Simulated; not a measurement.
# The cost of calculations on C4H5F3O

C4H5F3O (SMILES C=C(F)OC(F)CF) has 13 atoms, and is taken here as neutral and with spin multiplicity 1. A run at the r²SCAN-D4/def2-SVP level (137 basis functions) took 1.5 s, on 4 threads of an Arm Neoverse V2. Every run below took under ten seconds.

Neighbour distances: C–F 1.35 to 1.38 Å, C–O 1.36 to 1.39 Å, C–C 1.32 to 1.53 Å, C–H 1.07 to 1.10 Å. Single points, computed with an electronic-structure code. Each run used 4 threads of an Arm Neoverse V2.
- r²SCAN-D4 (def2-SVP, 137 functions; no search from other starts): 1.5 s; energy −529.48366 hartree
- HF (STO-3G, 45 functions): 0.14 s; energy −520.44121 hartree

No cost ratio is given, since the runs differ in settings.

The r²SCAN-D4/def2-SVP run was launched with `dft run input.yaml --threads 4 --pin off --max-ram 7830MiB --events-out events.jsonl --progress --plain --runs-dir runs`.

Times are wall-clock times, each measured once on a host shared with other jobs, which makes it rough. The program was a development build of December 2026, and later builds may differ in speed. Unless noted, its times include a search for a lower state from other starts. The results hold for the settings shown, and need not be converged.
